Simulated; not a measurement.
In16CP16 at 4 levels of theory: results, times and hardware

The system is a supercell of composition In16CP16. A run at the HSE06 level (33 atoms, 1×1×1 shifted k mesh) finished in 37 s, on 8 threads of an Intel Xeon 6975P-C (Granite Rapids). Every run below took under a minute.

Cell: 33 atoms, edges of 10.233 Å, angles of 109.5°, 25.00 Å³ per atom. Single points with forces, run with an electronic-structure code. Settings: no spin polarisation. Each one ran with 8 threads of an Intel Xeon 6975P-C (Granite Rapids).

Method  Basis                         k mesh         Gap (eV)  Largest force (eV/Å)  Wall time
LDA     PAW (an earlier set), 420 eV  1×1×1 shifted  0.59      0.281                 2.2 s
PBE     PAW (an earlier set), 420 eV  2×2×2 shifted  0.55      0.118                 7.0 s
r²SCAN  PAW (an earlier set), 500 eV  1×1×1 shifted  0.83      0.149                 7.0 s
HSE06   PAW (an earlier set), 420 eV  1×1×1 shifted  –         0.307                 37 s

With matching settings and hardware, HSE06 took about 17 times as long as LDA. No ratio to LDA is drawn for r²SCAN, since the runs differ in settings. At one k point in this cell, the results of HSE06 may be off.

The HSE06 run was launched with:
    dft run input.yaml --threads 8 --pin off --max-ram 19783MiB --backend cpu --events-out ev --progress --plain --runs-dir out

Times are wall-clock times, each measured once on a host shared with other jobs, which makes it rough. The program was a development build of December 2026, and later builds may differ in speed. Gaps lie between the cell's highest filled and lowest empty level on the k mesh. The 1×1×1 mesh is coarse, and a denser one would cost more. Results belong to these settings; their convergence is not shown here.
